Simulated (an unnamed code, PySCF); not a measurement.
# C5H8F2Si at 4 levels of theory: results, times and hardware

C5H8F2Si (SMILES CC#C[SiH](F)C(C)F) has 16 atoms, and is taken here as neutral and with spin multiplicity 1. A run at the CCSD(T)/def2-SVP level (156 basis functions) took 13 s in the unnamed code, on 4 threads of an Intel Xeon 6975P-C (Granite Rapids).

Neighbour distances include: Si–F 1.65 Å, Si–C 1.82 to 1.91 Å, C–F 1.41 Å, C–C 1.23 to 1.52 Å. Single points, run with the unnamed code. Each one ran with 4 threads of an Intel Xeon 6975P-C (Granite Rapids).

| Method | Basis | Energy (hartree) | Correlation energy (hartree) | Wall time | Notes |
| --- | --- | --- | --- | --- | --- |
| MP2 | def2-TZVPP (371 functions) | −683.43655 | −1.43242 | 6.9 s | 12 frozen orbitals |
| CCSD(T) | def2-SVP (156 functions) | −682.66037 | −1.23176 | 13 s | 12 frozen orbitals |

No ratio is drawn from the two times, since the runs differ in settings.

Another geometry was used too. Neighbour distances include: Si–F 1.62 Å, Si–C 1.84 to 1.92 Å, C–F 1.40 Å, C–C 1.21 to 1.52 Å. NMR calculation with field gradients and fields on a grid, run with PySCF 2.14.0 (with in-house routines). Settings: pcSseg-1 (183 functions); density fitting; PBE0. Result: mean C shielding 125.1 ppm, mean H shielding 29.03 ppm, HOMO–LUMO gap 7.43 eV.

Neighbour distances include: Si–F 1.62 Å, Si–C 1.84 to 1.92 Å, C–F 1.40 Å, C–C 1.21 to 1.52 Å. Single point, run with the unnamed code. Settings: def2-SVP (156 functions); no search from other starts. r²SCAN-D4 took 1.4 s on 4 threads of an Intel Xeon 6975P-C (Granite Rapids). Result: energy −683.91067 hartree.

The CCSD(T)/def2-SVP run was launched with `dft run input.yaml --threads 4 --pin off --max-ram 7830MiB --events-out events.jsonl --progress --plain --runs-dir runs`.

Each time is the wall time of a single run on a host shared with other jobs, which makes it rough. The times of the unnamed code are those of a development build of December 2026. Unless noted, its times include a search for a lower state from other starts. The results hold for the settings shown, and need not be converged.
